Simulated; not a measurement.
# Timings for CClO: PBE and PBE0

CClO has 3 atoms, and is taken here with a charge of −1 and with spin multiplicity 1. A run at the PBE0/def2-TZVPD level (123 basis functions) took 1.4 s, on 1 thread of an Arm Neoverse V2.

Neighbour distances: C–Cl 1.81 Å, C–O 1.16 Å. Single point, run with an electronic-structure code. Settings: def2-TZVPD (123 functions); no search from other starts. PBE0 took 1.4 s on 1 thread of an Arm Neoverse V2. Result: energy −573.30842 hartree.

Neighbour distances at the start: C–Cl 2.22 Å, C–O 1.17 Å. Geometry optimisation, run with an electronic-structure code. Settings: def2-SVPD (70 functions). PBE-D4 took 4.1 s on 2 threads of an Intel Xeon Platinum 8375C (Ice Lake). Result: energy −573.06357 hartree.

The PBE0/def2-TZVPD run was launched with `dft run input.yaml --threads 1 --pin off --max-ram 2610MiB --events-out events.jsonl --progress --plain --runs-dir runs`.

Each time is the wall time of a single run on a shared host, where other jobs can slow it. The times of the program are those of a development build of December 2026. Unless noted, its times include a search for a lower state from other starts. Results belong to these settings; their convergence is not shown here.
